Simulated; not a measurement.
# Si31C32Se at 2 levels of theory: results, times and hardware

The system is a supercell of composition Si31C32Se with a charge of +1 per cell. A run at the HSE06 level (64 atoms, 1×1×1 shifted k mesh) finished in 4.3 min, on 7 threads of an Arm Neoverse V2.

Cell: 64 atoms, edges of 8.714 Å, angles of 90°, 10.34 Å³ per atom. Single point with forces, populations and analysis of states, run with an electronic-structure code. Settings: plane waves to 420 eV with PAW; a 1×1×1 shifted k mesh; spin-polarised; symmetry off. HSE06 took 4.3 min on 7 threads of an Arm Neoverse V2. Result: largest force 0.146 eV/Å.

At one k point in this cell, the results of HSE06 may be off.

Starting cell: 64 atoms, edges of 8.714 Å, angles of 90°, 10.34 Å³ per atom. Its atoms' positions may differ from those above. Relaxation of the atoms, run with an electronic-structure code. Further output: populations. Settings: plane waves to 420 eV with PAW; a 1×1×1 shifted k mesh; spin-polarised; symmetry off. PBEsol took 49 s on 7 threads of an Arm Neoverse V2. Result: gap 0.21 eV, net moment 1.00 μB.

The HSE06 run was launched with `dft run in.yaml --threads 7 --pin off --max-ram 13300MiB --runs-dir r --events-out ev --progress --plain`.

Times are wall-clock times, each measured once on a host shared with other jobs, which makes it rough. The times of the program are those of a development build of December 2026. With spin, its times can include a search for a lower state. Gaps lie between the cell's highest filled and lowest empty level on the k mesh. The 1×1×1 mesh is coarse, and a denser one would cost more. The results hold for the settings shown, and need not be converged.
